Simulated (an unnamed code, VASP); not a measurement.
# Timings for HgSe2: HSE06

The system is a crystal of composition HgSe2. A run at the HSE06+SOC level (3 atoms, 4×4×4 k mesh) took 4.3 min in the unnamed code, on 2 threads of an Arm Neoverse V1.

Cell: 3 atoms, space group R-3m, edges of 3.648, 3.648 and 7.007 Å, angles of 74.9°, 74.9° and 60°, 25.67 Å³ per atom. Single point with forces, stress, DOS, Bader charges, populations and fields on a grid, computed with the unnamed code. Settings: plane waves to 420 eV with fully relativistic PAW; a 4×4×4 k mesh; noncollinear spin. HSE06+SOC took 4.3 min on 2 threads of an Arm Neoverse V1. Result: no gap, pressure 1.5 GPa, largest force 0.133 eV/Å.

Starting cell: 3 atoms, space group R-3m, edges of 5.876 Å, angles of 39.1°, 24.15 Å³ per atom. Relaxation of cell and atoms, run with VASP 6.6.1. Settings: plane waves to 600 eV with PAW (Hg, Se); a 12×12×12 k mesh; no spin polarisation; PBE. Result: relaxed volume 24.42 Å³/atom, no gap.

The HSE06+SOC run was launched with `dft run input.yaml --threads 2 --pin off --max-ram 5120MiB --backend cpu --events-out ev --progress --plain --runs-dir out`.

Each time is the wall time of a single run on a shared host, where other jobs can slow it. The unnamed code was a development build of December 2026, and later builds may differ in speed. With spin, its times can include a search for a lower state. The 4×4×4 mesh is coarse, and a denser one would cost more. The results hold for the settings shown, and need not be converged.
